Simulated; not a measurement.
What PBE and CCSD(T) cost for Si2H5S

Si2H5S has 8 atoms, and is taken here with a charge of −1 and with spin multiplicity 1. A run at the CCSD(T)/def2-TZVPPD level (232 basis functions) finished in 26 s, on 2 threads of an Intel Xeon 6975P-C (Granite Rapids).

Neighbour distances: Si–S 2.31 Å, S–H 1.35 Å, Si–H 1.53 to 1.54 Å. Single points, run with an electronic-structure code. Settings: def2-TZVPPD (232 functions). Each one ran with 2 threads of an Intel Xeon 6975P-C (Granite Rapids).

Method     Energy (hartree)  Correlation energy (hartree)  HOMO–LUMO gap (eV)  Wall time  Notes
PBE-D4     −979.75111        –                             –                   1.6 s
r²SCAN-D4  −980.13359        –                             –                   3.1 s
B3LYP-D4   −980.29999        –                             –                   2.7 s
PBE0-D4    −979.83778        –                             4.55                2.6 s
ωB97M-V    −980.13997        –                             –                   6.5 s
CCSD(T)    −978.84607        −0.53456                      –                   26 s       15 frozen orbitals

At the same numerical settings on the same kind of machine, r²SCAN-D4 took about 1.9 times as long as PBE-D4, ωB97M-V about 3.9 times and CCSD(T) about 16 times.

The CCSD(T) run was launched with:
    dft run in.yaml --threads 2 --pin off --events-out ev --progress --plain --max-ram 4352MiB

Each time is the wall time of a single run on a shared host, where other jobs can slow it. The program was a development build of December 2026, and later builds may differ in speed. Unless noted, its times include a search for a lower state from other starts. Results belong to these settings; their convergence is not shown here.
